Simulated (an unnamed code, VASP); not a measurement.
# TaTe4I: results and run times by method

The system is a crystal of composition TaTe4I. A relaxation of cell and atoms at the r²SCAN+rVV10 level (6 atoms, 6×6×6 k mesh) took 74 min in VASP, with 1 MPI rank on an AMD EPYC (Zen 5).

Starting cell: 6 atoms, space group F-43m, edges of 6.156 Å, angles of 60°, 27.49 Å³ per atom. Relaxation of cell and atoms, computed with VASP 6.6.1. Settings: plane waves to 550 eV with PAW (I, Ta_pv, Te); a 6×6×6 k mesh; no spin polarisation. r²SCAN+rVV10 took 74 min with 1 MPI rank on an AMD EPYC (Zen 5). Result: relaxed volume 28.49 Å³/atom, no gap.

The time of r²SCAN+rVV10 includes a first relaxation with PBE, which took 3.5 min.

Starting cell: 6 atoms, space group F-43m, edges of 6.648 Å, angles of 60°, 34.62 Å³ per atom. Relaxation of cell and atoms, run with the unnamed code. Settings: plane waves to 420 eV with PAW; a 4×4×4 k mesh; no spin polarisation; PBEsol. Result: relaxed volume 27.49 Å³/atom, no gap.

Each step of the r²SCAN+rVV10 run was launched with `mpirun -np 1 vasp_std > vasp.out`.

Times are wall-clock times, each measured once on a shared host, where other jobs can slow it. Results belong to these settings; their convergence is not shown here.
